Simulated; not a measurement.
# RbO4Cl: results and run times by method

The system is a crystal of composition RbO4Cl. A run at the r²SCAN level (12 atoms, 6×6×6 k mesh) needed 26 s, on 1 thread of an Intel Xeon 6975P-C (Granite Rapids). Every run below took under a minute.

Starting cell: 12 atoms, space group I4_1/amd, edges of 6.722 Å, angles of 106.9°, 106.9° and 114.7°, 19.36 Å³ per atom. Relaxation of cell and atoms, computed with an electronic-structure code. Further output: fields on a grid. Settings: plane waves to 420 eV with PAW; a 4×4×4 k mesh; no spin polarisation. PBE took 47 s on 1 thread of an Intel Xeon 6975P-C (Granite Rapids). Result: relaxed volume 19.75 Å³/atom, gap 5.19 eV.

Another cell: 12 atoms, space group I4_1/amd, edges of 8.169 Å, angles of 141°, 141° and 56.4°, 17.88 Å³ per atom. Single point with forces and stress, computed with an electronic-structure code. Settings: plane waves to 500 eV with PAW; a 6×6×6 k mesh; no spin polarisation. r²SCAN took 26 s on 1 thread of an Intel Xeon 6975P-C (Granite Rapids). Result: gap 5.98 eV, pressure −3.5 GPa, largest force 0.753 eV/Å.

The forces show that the atoms are well away from equilibrium.

The r²SCAN run was launched with `dft run input.yaml --threads 1 --pin off --max-ram 2560MiB --backend cpu --events-out ev --progress --plain --runs-dir out`.

Times are wall-clock times, each measured once on a shared host, where other jobs can slow it. The program was a development build of December 2026, and later builds may differ in speed. Gaps are read on the k mesh, which can miss the band edges. The results hold for the settings shown, and need not be converged.
